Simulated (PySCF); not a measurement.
How long does TPSSh take for CeH2?

CeH2 has 3 atoms, and is taken here with a charge of +1 and with spin multiplicity 1. A run at the TPSSh level (43 basis functions) took 1.1 s in PySCF, on 2 threads of an Intel Xeon 6975P-C (Granite Rapids), building on an earlier run. Every run below took under ten seconds.

Neighbour distances: Ce–H 2.00 Å. Single points with forces, run with PySCF 2.14.0. Settings: Ce lcecp-1-SVP with ECP47, H def2-SVP (43 functions); density fitting; one f electron in the core, outside the multiplicity; started from an earlier run. Each one ran with 2 threads of an Intel Xeon 6975P-C (Granite Rapids).

Method  Energy (hartree)  HOMO–LUMO gap (eV)  Wall time
PBE     −33.12869         2.99                0.80 s
TPSSh   −33.13185         4.12                1.1 s

No cost ratio is given, because of a start from an earlier run.

The TPSSh run was launched with:
    OMP_NUM_THREADS=2 python run.py

Times are wall-clock times, each measured once on a host shared with other jobs, which makes it rough. The results hold for the settings shown, and need not be converged.
